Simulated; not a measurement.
# Sc3: results and run times by method

Sc3 has 3 atoms, and is taken here with a charge of +1 and with spin multiplicity 5, which need not be its ground state. A run at the RPA@PBE/def2-TZVP level (135 basis functions) needed 20 s, on 4 threads of an Arm Neoverse V1, building on an earlier run.

Neighbour distances: Sc–Sc 2.69 to 3.07 Å. Single points, computed with an electronic-structure code. Settings: unrestricted; no search from other starts. Each run used 4 threads of an Arm Neoverse V1.

| Method | Basis | Energy (hartree) | Correlation energy (hartree) | Wall time | Notes |
| --- | --- | --- | --- | --- | --- |
| PBE-D4 | def2-TZVP (135 functions) | −2281.09688 | – | 11 s | started from an earlier run |
| revPBE-D4 | def2-TZVP (135 functions) | −2281.46588 | – | 20 s | started from an earlier run |
| r²SCAN-D4 | def2-TZVP (135 functions) | −2281.63549 | – | 29 s | started from an earlier run |
| HF | STO-3G (54 functions) | −2256.13908 | – | 0.70 s |  |
| HSE06-D4 | def2-TZVP (135 functions) | −2281.13390 | – | 11 s | started from an earlier run |
| PBE0-D4 | def2-TZVP (135 functions) | −2281.15724 | – | 12 s | started from an earlier run |
| ωB97X-V | def2-TZVP (135 functions) | −2281.35477 | – | 1.9 min | started from an earlier run |
| B2PLYP | def2-TZVP (135 functions) | −2281.19350 | – | 81 s | 15 frozen orbitals; started from an earlier run |
| RPA@PBE | def2-TZVP (135 functions) | −2280.12560 | −1.34943 | 20 s | 15 frozen orbitals; started from an earlier run |

No ratio to PBE-D4/def2-TZVP is drawn for the higher levels, because of a start from an earlier run. ⟨S²⟩ of the unrestricted determinant reaches 6.79, against 6.00 for a pure spin state.

The RPA@PBE/def2-TZVP run was launched with `dft run in.yaml --threads 4 --pin off --events-out ev --progress --plain --max-ram 3916MiB`.

Each time is the wall time of a single run on a shared host, where other jobs can slow it. The times of the program are those of a development build of December 2026. The results hold for the settings shown, and need not be converged.
